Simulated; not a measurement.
# SiNHF: results and run times by method

SiNHF has 4 atoms, and is taken here with a charge of +1 and with spin multiplicity 5, which need not be its ground state. A run at the CCSD(T)/def2-QZVPP level (214 basis functions) finished in 1.9 min, on 4 threads of an Arm Neoverse V1.

Neighbour distances: Si–F 1.60 Å, Si–N 1.83 Å, Si–H 1.50 Å. Single points, computed with an electronic-structure code. Settings: unrestricted.

| Method | Basis | Energy (hartree) | Correlation energy (hartree) | Wall time | Hardware | Notes |
| --- | --- | --- | --- | --- | --- | --- |
| BLYP | def2-QZVPP (214 functions) | −444.24688 | – | 6.0 s | 1 thread, Arm Neoverse V1 |  |
| PBE | def2-QZVPP (214 functions) | −443.94895 | – | 5.5 s | 1 thread, Arm Neoverse V1 |  |
| B97M-V | def2-QZVPP (214 functions) | −444.13312 | – | 22 s | 1 thread, Arm Neoverse V1 |  |
| r²SCAN | def2-QZVPP (214 functions) | −444.16918 | – | 13 s | 1 thread, Arm Neoverse V1 |  |
| HF | def2-QZVPP (214 functions) | −443.09383 | – | 8.0 s | 1 thread, Arm Neoverse V1 |  |
| B3LYP | def2-QZVPP (214 functions) | −444.27317 | – | 8.5 s | 1 thread, Arm Neoverse V1 |  |
| PBE0 | def2-QZVPP (214 functions) | −443.97435 | – | 8.0 s | 1 thread, Arm Neoverse V1 |  |
| ωB97M-V | def2-QZVPP (214 functions) | −444.18945 | – | 21 s | 1 thread, Arm Neoverse V1 |  |
| B2PLYP | def2-QZVPP (214 functions) | −444.05325 | – | 18 s | 1 thread, Arm Neoverse V1 | 7 frozen orbitals |
| RPA@PBE | cc-pVDZ (51 functions) | −443.51773 | −0.58840 | 1.5 s | 1 thread, AMD EPYC 7R13 (Zen 3) | 7 frozen orbitals |
| CCSD(T) | def2-QZVPP (214 functions) | −443.59513 | −0.50130 | 1.9 min | 4 threads, Arm Neoverse V1 | 7 frozen orbitals |
| CCSDT(Q) | cc-pVDZ (51 functions) | −443.35484 | −0.36283 | 5.5 s | 1 × NVIDIA H100 + 2 threads, AMD EPYC 7R13 (Zen 3) | 7 frozen orbitals |

No ratio to PBE/def2-QZVPP is drawn for the higher levels, because of different hardware or settings or searches for a lower state.

The CCSD(T)/def2-QZVPP run was launched with `dft run in.yaml --threads 4 --pin off --events-out ev --progress --plain --max-ram 9574MiB`.

Each time is the wall time of a single run on a shared host, where other jobs can slow it. Other jobs may have used the GPU too. The times of the program are those of a development build of December 2026. Unless noted, its times include a search for a lower state from other starts. Results belong to these settings; their convergence is not shown here.
